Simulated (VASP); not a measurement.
# HfZrSe3 at 2 levels of theory: results, times and hardware

The system is a crystal of composition HfZrSe3. A run at the r²SCAN level (10 atoms, 6×6×6 k mesh) took 9.2 min in VASP, with 4 MPI ranks on an Intel Xeon 6975P-C (Granite Rapids). Every run below took under ten minutes.

Cell: 10 atoms, space group R-3, edges of 7.365 Å, angles of 53.6°, 24.02 Å³ per atom. Single points with forces and stress, computed with VASP 6.6.1. Settings: plane waves to 520 eV with PAW (Hf_pv, Se, Zr_sv); no spin polarisation.
- PBE (4×4×4 mesh): 4.8 min with 1 MPI rank on an Intel Xeon Platinum 8488C (Sapphire Rapids); no gap, pressure 0.0 GPa, largest force 0.016 eV/Å
- r²SCAN (6×6×6 mesh): 9.2 min with 4 MPI ranks on an Intel Xeon 6975P-C (Granite Rapids); no gap, pressure −1.2 GPa, largest force 0.115 eV/Å

No ratio is drawn from the two times, since the runs differ in hardware and settings. A busy host probably lengthened the run of PBE.

The r²SCAN run was launched with `mpirun -np 4 vasp_std > vasp.out`.

Times are wall-clock times, each measured once on a host shared with other jobs, which makes it rough. The results hold for the settings shown, and need not be converged.
